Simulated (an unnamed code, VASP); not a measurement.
# InGa30O48: results and run times by method

The system is a supercell of composition InGa30O48 with a charge of −3 per cell. A run at the HSE06 level (79 atoms, 1×1×1 k mesh) needed 2.3 min in the unnamed code, on 8 threads of an Intel Xeon Platinum 8259CL (Cascade Lake).

Cell: 79 atoms, edges of 10.798 Å, angles of 55.9°, 10.19 Å³ per atom. Single points with forces, computed with the unnamed code. Settings: no spin polarisation. Each one ran with 8 threads of an Intel Xeon Platinum 8259CL (Cascade Lake).
- PBE (plane waves to 420 eV with PAW (an earlier set); 1×1×1 shifted mesh): 17 s; gap 2.49 eV, largest force 0.028 eV/Å
- r²SCAN (plane waves to 500 eV with PAW (an earlier set); 1×1×1 mesh): 16 s; gap 2.70 eV, largest force 0.389 eV/Å
- HSE06 (plane waves to 420 eV with PAW (an earlier set); 1×1×1 mesh): 2.3 min; gap 3.84 eV, largest force 0.526 eV/Å

No ratio to PBE is drawn for r²SCAN or HSE06, since the runs differ in settings.

The cell is the same as above. Single point with forces, stress and fields on a grid, run with VASP 6.6.1. Settings: plane waves to 580 eV with PAW (Ga_d, In_d, O); a 1×1×1 k mesh; no spin polarisation. r²SCAN result: largest force 0.299 eV/Å.

The HSE06 run was launched with `dft run input.yaml --threads 8 --pin off --max-ram 19783MiB --backend cpu --events-out ev --progress --plain --runs-dir out`.

Each time is the wall time of a single run on a host shared with other jobs, which makes it rough. The times of the unnamed code are those of a development build of December 2026. Gaps lie between the cell's highest filled and lowest empty level on the k mesh. The 1×1×1 mesh is coarse, and a denser one would cost more. Results belong to these settings; their convergence is not shown here.
